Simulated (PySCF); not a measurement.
# What B97-2 and PBE0 cost for C7H9NO

C7H9NO (SMILES CCc1ccc[n+]([O-])c1) has 18 atoms, and is taken here as neutral and with spin multiplicity 1. An NMR calculation at the PBE0/pcSseg-1 level (198 basis functions) needed 53 s in PySCF, on 1 thread of an Arm Neoverse N1. Every run below took under five minutes.

Neighbour distances: N–O 1.25 Å, C–N 1.35 Å, C–C 1.37 to 1.53 Å, C–H 1.08 to 1.09 Å. NMR calculations with field gradients, computed with PySCF 2.14.0 (with in-house routines). Settings: density fitting. Each run used 1 thread of an Arm Neoverse N1.

| Method | Basis | Mean C shielding (ppm) | Mean H shielding (ppm) | HOMO–LUMO gap (eV) | Wall time | Notes |
| --- | --- | --- | --- | --- | --- | --- |
| B97-2 | def2-SVPD (255 functions) | 95.1 | 27.67 | 4.89 | 83 s | also a triplet excitation |
| PBE0 | pcSseg-1 (198 functions) | 80.3 | 27.38 | 5.18 | 53 s |  |

No cost ratio is given, since the runs differ in settings.

Each time is the wall time of a single run on a shared host, where other jobs can slow it. The results hold for the settings shown, and need not be converged.
